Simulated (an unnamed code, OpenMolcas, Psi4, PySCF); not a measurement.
# SiH2Br2: results and run times by method

SiH2Br2 (SMILES Br[SiH2]Br) has 5 atoms, and is taken here as neutral and with spin multiplicity 3, which need not be its ground state. A run at the CCSD(T)/def2-SVP level (92 basis functions) took 1.7 min in the unnamed code, on 1 thread of an Arm Neoverse V2.

Neighbour distances: Si–Br 2.21 Å, Si–H 1.48 Å. Single points, run with the unnamed code. Settings: def2-SVP (92 functions); unrestricted. Each run used 1 thread of an Arm Neoverse V2.

| Method | Energy (hartree) | Correlation energy (hartree) | Wall time | Notes |
| --- | --- | --- | --- | --- |
| BLYP | −5438.19041 | – | 74 s |  |
| PBE | −5437.22801 | – | 80 s |  |
| HF | −5434.04426 | – | 60 s |  |
| B3LYP | −5438.21572 | – | 83 s |  |
| HSE06 | −5437.42653 | – | 2.0 min |  |
| PBE0 | −5437.42303 | – | 81 s |  |
| B2PLYP | −5437.20196 | – | 72 s | 23 frozen orbitals |
| MP2 | −5434.58859 | −0.54433 | 58 s | 23 frozen orbitals |
| RPA@PBE0 | −5434.80243 | −0.79488 | 1.9 min | 23 frozen orbitals |
| CCSD(T) | −5434.62969 | −0.58543 | 1.7 min | 23 frozen orbitals |

No ratio to PBE is drawn for the higher levels, because of different settings or searches for a lower state. MP2 gives 93 % of the correlation energy of CCSD(T).

The geometry is the same as above. Single points, run with Psi4 1.11. Settings: def2-SVP (92 functions); unrestricted.

| Method | Energy (hartree) | Correlation energy (hartree) | Dipole (D) | Hardware | Notes |
| --- | --- | --- | --- | --- | --- |
| M06-L | −5437.95637 | – | 0.22 | 1 thread, AMD EPYC (Zen 3) | also forces |
| B3LYP | −5438.21430 | – | 0.64 | 1 thread, AMD EPYC (Zen 3) | also forces |
| B2PLYP | −5437.19820 | – | – | 1 thread, Intel Xeon at 2.5 GHz (Skylake/Cascade Lake) | 23 frozen orbitals; density fitting for correlation |
| MP2 | −5434.58721 | −0.57494 | – | 1 thread, Intel Xeon at 2.5 GHz (Skylake/Cascade Lake) | 23 frozen orbitals |
| MP3 | −5434.59938 | −0.58711 | – | 1 thread, AMD EPYC (Zen 3) | 23 frozen orbitals |
| CCSD | −5434.60649 | −0.59421 | – | 1 thread, AMD EPYC (Zen 3) | 23 frozen orbitals |

No ratio to M06-L is drawn for the higher levels, since the runs differ in hardware or settings. MP2 gives 97 % of the correlation energy of CCSD. A busy host probably lengthened the runs of MP2 and MP3.

The geometry is the same as above. Single points, run with PySCF 2.14.0. Settings: def2-SVP (92 functions); unrestricted. Hardware for each run: 1 thread of an Arm Neoverse V2.

| Method | Energy (hartree) | Correlation energy (hartree) | Dipole (D) | Notes |
| --- | --- | --- | --- | --- |
| r²SCAN | −5438.10625 | – | 0.77 |  |
| B3LYP | −5438.21430 | – | 0.64 |  |
| B2PLYP | −5437.19816 | – | – | 23 frozen orbitals |
| CCSD(T) | −5434.62528 | −0.61300 | – | 23 frozen orbitals |

The geometry is the same as above. Single points, run with OpenMolcas 26.06. Settings: def2-SVP (92 functions). Hardware for each run: 1 thread of an Arm Neoverse V1.

| Method | Energy (hartree) | Dipole (D) | Notes |
| --- | --- | --- | --- |
| PBE | −5437.22790 | 1.38 | unrestricted |
| r²SCAN | −5438.10415 | 3.11 | unrestricted |
| HF | −5434.01227 | 0.65 | unrestricted |
| PBE0 | −5437.42145 | 0.72 | unrestricted |
| CCSD(T) | −5434.62537 | – | 23 frozen orbitals; restricted open-shell |

The CCSD(T) (unnamed code) run was launched with `dft run input.yaml --threads 1 --pin off --max-ram 3480MiB --events-out events.jsonl --progress --plain --runs-dir runs`.

Each time is the wall time of a single run on a shared host, where other jobs can slow it. The times of the unnamed code are those of a development build of December 2026. Unless noted, its times include a search for a lower state from other starts. The results hold for the settings shown, and need not be converged.
